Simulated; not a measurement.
NaNbN2: results and run times by method

The system is a crystal of composition NaNbN2. A run at the r²SCAN level (4 atoms, 6×6×6 k mesh) finished in 5.6 s, on 4 threads of an Arm Neoverse N1. Every run below took under ten seconds.

Cell: 4 atoms, space group R-3m, edges of 5.962 Å, angles of 30.5°, 12.08 Å³ per atom. Single points with forces, stress, DOS, populations and fields on a grid, computed with an electronic-structure code. Settings: a 6×6×6 k mesh; no spin polarisation. Each run used 4 threads of an Arm Neoverse N1.

Method  Basis        Gap (eV)  Pressure (GPa)  Largest force (eV/Å)  Wall time
PBE     PAW, 420 eV  1.02      0.3             0.020                 2.1 s
r²SCAN  PAW, 500 eV  1.29      −2.3            0.173                 5.6 s

No ratio is drawn from the two times, since the runs differ in settings.

The r²SCAN run was launched with:
    dft run input.yaml --threads 4 --pin off --max-ram 6144MiB --backend cpu --events-out ev --progress --plain --runs-dir out

Each time is the wall time of a single run on a shared host, where other jobs can slow it. The times of the program are those of a development build of December 2026. Gaps are read on the k mesh, which can miss the band edges. The results hold for the settings shown, and need not be converged.
